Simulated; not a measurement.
# What PBE and HSE06 cost for HfS2

The system is a crystal of composition HfS2. A run at the HSE06 level (6 atoms, 4×4×4 k mesh) needed 98 s, on one NVIDIA H100 GPU and 2 threads of an AMD EPYC 7R13 (Zen 3). Every run below took under five minutes.

Cell: 6 atoms, space group P4_2/mnm, edges of 6.048, 6.048 and 3.712 Å, angles of 90°, 22.62 Å³ per atom. Single points with forces, stress and bands on a path, computed with an electronic-structure code. Settings: no spin polarisation.

| Method | Basis | k mesh | Gap (eV) | Pressure (GPa) | Largest force (eV/Å) | Wall time | Hardware | Notes |
| --- | --- | --- | --- | --- | --- | --- | --- | --- |
| PBE | PAW, 420 eV | 4×4×8 | 0.43 | 1.2 | 0.050 | 8.6 s | 2 threads, AMD EPYC 7R13 (Zen 3) | also fields on a grid |
| r²SCAN | PAW, 500 eV | 4×4×8 | 0.69 | 0.0 | 0.004 | 10 s | 2 threads, AMD EPYC 7R13 (Zen 3) |  |
| HSE06 | PAW, 420 eV | 4×4×4 | 1.18 | 0.3 | 0.040 | 98 s | 1 × NVIDIA H100 + 2 threads, AMD EPYC 7R13 (Zen 3) | also fields on a grid |
| PBE0 | PAW, 420 eV | 4×4×4 | 1.88 | 0.3 | 0.045 | 3.2 min | 1 × NVIDIA H100 + 2 threads, AMD EPYC 7R13 (Zen 3) |  |

No ratio to PBE is drawn for r²SCAN, HSE06 or PBE0, since the runs differ in hardware or settings.

Starting cell: 6 atoms, space group P4_2/mnm, edges of 6.086, 6.086 and 3.712 Å, angles of 90°, 22.92 Å³ per atom. Relaxations of cell and atoms, run with an electronic-structure code. Settings: a 4×4×6 k mesh; no spin polarisation. Each one ran with 2 threads of an AMD EPYC 7R13 (Zen 3).

| Method | Basis | Relaxed volume (Å³/atom) | Gap (eV) | Wall time | Notes |
| --- | --- | --- | --- | --- | --- |
| LDA | PAW, 420 eV | 21.55 | 0.17 | 15 s |  |
| r²SCAN | PAW, 500 eV | 22.62 | 0.69 | 34 s | also fields on a grid |

No cost ratio is given, since the runs differ in settings.

The r²SCAN (relaxation) run was launched with `dft run input.yaml --threads 2 --pin off --max-ram 20275MiB --backend cpu --events-out ev --progress --plain --runs-dir out`.

Times are wall-clock times, each measured once on a shared host, where other jobs can slow it. Other jobs may have used the GPU too. The program was a development build of December 2026, and later builds may differ in speed. Gaps are read on the k mesh, which can miss the band edges. The results hold for the settings shown, and need not be converged.
